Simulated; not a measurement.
# How long does CCSD(T) take for BSnHF?

BSnHF (SMILES F[BH][Sn]) has 4 atoms, and is taken here as neutral and with spin multiplicity 2. A run at the CCSD(T)/def2-TZVP level (118 basis functions) took 80 s, on 1 thread of an Intel Xeon Platinum 8259CL (Cascade Lake). Every run below took under five minutes.

Neighbour distances: B–Sn 2.32 Å, B–F 1.34 Å, B–H 1.23 Å. Single points, computed with an electronic-structure code. Settings: unrestricted; core potential. Hardware for each run: 1 thread of an Intel Xeon Platinum 8259CL (Cascade Lake).

| Method | Basis | Energy (hartree) | Correlation energy (hartree) | Dipole (D) | Wall time | Notes |
| --- | --- | --- | --- | --- | --- | --- |
| PBE0 | def2-TZVPD (142 functions) | −339.52021 | – | 1.36 | 12 s | also forces |
| CCSD(T) | def2-TZVP (118 functions) | −338.77910 | −0.65184 | – | 80 s | 6 frozen orbitals |

No ratio is drawn from the two times, since the runs differ in settings.

Another geometry was used too. Neighbour distances: B–Sn 2.30 Å, B–F 1.33 Å, B–H 1.19 Å. Single point, run with an electronic-structure code. Settings: def2-SVP (59 functions); unrestricted; no search from other starts; core potential. r²SCAN-D4 took 2.7 s on 1 thread of an Intel Xeon Platinum 8259CL (Cascade Lake). Result: energy −339.50592 hartree.

The CCSD(T)/def2-TZVP run was launched with `dft run input.yaml --threads 1 --pin off --max-ram 2610MiB --events-out events.jsonl --progress --plain --runs-dir runs`.

Each time is the wall time of a single run on a host shared with other jobs, which makes it rough. The program was a development build of December 2026, and later builds may differ in speed. Unless noted, its times include a search for a lower state from other starts. Results belong to these settings; their convergence is not shown here.
